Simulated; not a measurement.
# The cost of calculations on C2H15N5Ti

C2H15N5Ti has 23 atoms, and is taken here as neutral and with spin multiplicity 1. A run at the CCSD(T)/def2-TZVPP level needed 57 s, on one NVIDIA H100 GPU and 4 threads of an AMD EPYC 7R13 (Zen 3).

Neighbour distances include: Ti–N 1.89 to 2.18 Å, C–N 1.44 Å, Ti–H 2.20 Å, N–H 1.02 Å. The geometry comes from a search for a transition state. Single points, computed with an electronic-structure code. Settings: def2-TZVPP. Each run used one NVIDIA H100 GPU and 4 threads of an AMD EPYC 7R13 (Zen 3).

| Method | Energy (hartree) | Dipole (D) | Wall time | Notes |
| --- | --- | --- | --- | --- |
| PBE-D4 | −1208.08595 | 0.50 | 2.5 s | also forces |
| r²SCAN-D4 | −1208.50762 | 0.49 | 2.4 s | also forces |
| B3LYP-D4 | −1208.78685 | 0.47 | 2.0 s | also forces |
| PBE0-D4 | −1208.11166 | 0.48 | 2.2 s | also forces |
| ωB97M-V | −1208.48667 | 0.52 | 5.0 s | also forces |
| PBE-QIDH | −1207.93416 | – | 3.0 s |  |
| MP2 | −1207.25276 | – | 3.4 s |  |
| CCSD(T) | −1207.39582 | – | 57 s |  |

No ratio to PBE-D4 is drawn for the higher levels, because of different settings or a GPU on a shared host.

Each time is the wall time of a single run on a host shared with other jobs, which makes it rough. Other jobs may have used the GPU too. The times of the program are those of a development build of December 2026. Unless noted, its times include a search for a lower state from other starts. The results hold for the settings shown, and need not be converged.
